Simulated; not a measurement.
# C2H6O2SSi at 8 levels of theory: results, times and hardware

C2H6O2SSi (SMILES C=C[Si](O)(O)S) has 12 atoms, and is taken here as neutral and with spin multiplicity 1. A run at the CCSD(T)/def2-TZVPP level (292 basis functions) took 3.4 s, on one NVIDIA H100 GPU and 2 threads of an AMD EPYC 7R13 (Zen 3).

Neighbour distances include: Si–S 2.14 Å, Si–O 1.64 Å, Si–C 1.85 Å, C–C 1.33 Å. Single points, computed with an electronic-structure code. Each one ran with one NVIDIA H100 GPU and 2 threads of an AMD EPYC 7R13 (Zen 3).

| Method | Basis | Energy (hartree) | Correlation energy (hartree) | HOMO–LUMO gap (eV) | Dipole (D) | Wall time | Notes |
| --- | --- | --- | --- | --- | --- | --- | --- |
| PBE-D4 | def2-TZVPP (292 functions) | −917.62511 | – | 4.53 | 1.60 | 2.0 s | also forces |
| r²SCAN-D4 | def2-TZVPP (292 functions) | −918.03512 | – | 5.02 | 1.67 | 2.2 s | also forces |
| PBE0-D4 | def2-TZVPP (292 functions) | −917.69493 | – | 6.74 | – | 1.5 s |  |
| ωB97M-V | def2-TZVPP (292 functions) | −918.08535 | – | 11.00 | 1.66 | 3.0 s | also forces |
| ωB97X-V | def2-TZVPP (292 functions) | −918.02373 | – | 11.31 | – | 2.3 s |  |
| B2PLYP | def2-TZVPP (292 functions) | −917.79230 | – | – | – | 2.5 s | 14 frozen orbitals |
| MP2 | def2-QZVPP (548 functions) | −916.88894 | −1.18067 | – | – | 3.2 s | 14 frozen orbitals |
| CCSD(T) | def2-TZVPP (292 functions) | −916.86242 | −1.18542 | – | – | 3.4 s | 14 frozen orbitals |

No ratio to PBE-D4/def2-TZVPP is drawn for the higher levels, because of different settings or a GPU on a shared host.

The CCSD(T)/def2-TZVPP run was launched with `dft run in.yaml --threads 2 --pin off --events-out ev --progress --plain --max-ram 22528MiB --backend cuda --devices 0, --max-vram 18GiB`.

Times are wall-clock times, each measured once on a shared host, where other jobs can slow it. Other jobs may have used the GPU too. The program was a development build of December 2026, and later builds may differ in speed. Unless noted, its times include a search for a lower state from other starts. Results belong to these settings; their convergence is not shown here.
